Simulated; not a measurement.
# What PBE and CCSDT(Q) cost for Si2H6

Si2H6 has 8 atoms, and is taken here as neutral and with spin multiplicity 1. A run at the CCSDT(Q)/cc-pVDZ level (66 basis functions) took 77 s, on 1 thread of an AMD EPYC 7R43 (Zen 3). Every run below took under five minutes.

Neighbour distances: Si–H 1.48 to 1.75 Å. The geometry need not be a minimum. Single points, computed with an electronic-structure code. Each one ran with 1 thread of an AMD EPYC 7R43 (Zen 3).

| Method | Basis | Energy (hartree) | Correlation energy (hartree) | Wall time | Notes |
| --- | --- | --- | --- | --- | --- |
| PBE | cc-pVDZ (66 functions) | −582.14025 | – | 4.9 s | unrestricted |
| r²SCAN | cc-pVDZ (66 functions) | −582.39227 | – | 28 s | unrestricted |
| HF | cc-pVDZ (66 functions) | −581.21663 | – | 4.6 s | unrestricted |
| B3LYP | cc-pVDZ (66 functions) | −582.50409 | – | 7.0 s | unrestricted |
| PBE0 | cc-pVDZ (66 functions) | −582.19963 | – | 13 s | unrestricted |
| ωB97M-V | cc-pVDZ (66 functions) | −582.37664 | – | 18 s | unrestricted |
| PBE-QIDH | cc-pVDZ (66 functions) | −582.00193 | – | 11 s | 10 frozen orbitals; unrestricted |
| MP2 | STO-3G (24 functions) | −574.61019 | −0.10130 | 0.21 s | no frozen orbitals; unrestricted; no search from other starts |
| RPA@PBE | cc-pVDZ (66 functions) | −581.65951 | −0.47745 | 10 s | 10 frozen orbitals; unrestricted |
| MRCISD+Q(2,4) | 6-31G (38 functions) | −581.26291 | – | 2.2 s | frozen core |
| CCSD(T) | cc-pVDZ (66 functions) | −581.49568 | −0.27905 | 16 s | 10 frozen orbitals; unrestricted |
| CCSDT(Q) | cc-pVDZ (66 functions) | −581.49938 | −0.28880 | 77 s | 10 frozen orbitals |

No ratio to PBE/cc-pVDZ is drawn for the higher levels, because of different settings or searches for a lower state. ⟨S²⟩ of the unrestricted determinant reaches 0.57, against 0.00 for a pure spin state. The T1 diagnostic reaches 0.066, so coupled cluster is less dependable here than usual.

The CCSDT(Q)/cc-pVDZ run was launched with `dft run in.yaml --threads 1 --pin off --events-out ev --progress --plain --max-ram 2393MiB`.

Times are wall-clock times, each measured once on a shared host, where other jobs can slow it. The times of the program are those of a development build of December 2026. Unless noted, its times include a search for a lower state from other starts. The results hold for the settings shown, and need not be converged.
